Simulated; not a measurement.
# What PBE and PBE-QIDH cost for Hf2SF6

Hf2SF6 has 9 atoms, and is taken here with a charge of −1 and with spin multiplicity 2. A run at the PBE-QIDH/def2-SVP level (166 basis functions) needed 17 s, on 4 threads of an Arm Neoverse V1, building on an earlier run. Every run below took under a minute.

Neighbour distances: Hf–Hf 3.47 Å, Hf–S 2.38 to 2.53 Å, Hf–F 1.91 to 2.44 Å. Single points, computed with an electronic-structure code. Settings: def2-SVP (166 functions); unrestricted; no search from other starts; core potential. Each one ran with 4 threads of an Arm Neoverse V1.
- PBE-D4 (started from an earlier run): 6.0 s; energy −1092.69600 hartree
- PBE0-D4: 11 s; energy −1092.63816 hartree
- PBE-QIDH (11 frozen orbitals; started from an earlier run): 17 s; energy −1092.07480 hartree

No ratio to PBE-D4 is drawn for PBE0-D4 or PBE-QIDH, because of different settings or a start from an earlier run. The highest filled level lies above zero in at least one run, where the extra charge is then held only by the finite basis.

The PBE-QIDH run was launched with `dft run in.yaml --threads 4 --pin off --events-out ev --progress --plain --max-ram 4787MiB`.

Times are wall-clock times, each measured once on a host shared with other jobs, which makes it rough. The program was a development build of December 2026, and later builds may differ in speed. Results belong to these settings; their convergence is not shown here.
